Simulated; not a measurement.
# InH2SF3 at 3 levels of theory: results, times and hardware

InH2SF3 has 7 atoms, and is taken here as neutral and with spin multiplicity 3, which need not be its ground state. A run at the PBE0-D4/def2-TZVP level (192 basis functions) took 13 s, on 4 threads of an Arm Neoverse V2. Every run below took under a minute.

Neighbour distances: In–S 2.73 Å, In–F 1.96 to 2.01 Å, S–H 1.37 to 1.39 Å. Single points, computed with an electronic-structure code. Settings: def2-TZVP (192 functions); unrestricted; no search from other starts; core potential. Each run used 4 threads of an Arm Neoverse V2.

| Method | Energy (hartree) | Wall time | Notes |
| --- | --- | --- | --- |
| PBE-D4 | −888.69154 | 6.5 s | started from an earlier run |
| r²SCAN-D4 | −889.04898 | 16 s | started from an earlier run |
| PBE0-D4 | −888.68202 | 13 s |  |

No ratio to PBE-D4 is drawn for r²SCAN-D4 or PBE0-D4, because of different settings or a start from an earlier run.

The PBE0-D4 run was launched with `dft run in.yaml --threads 4 --pin off --events-out ev --progress --plain --max-ram 3916MiB`.

Each time is the wall time of a single run on a shared host, where other jobs can slow it. The times of the program are those of a development build of December 2026. Results belong to these settings; their convergence is not shown here.
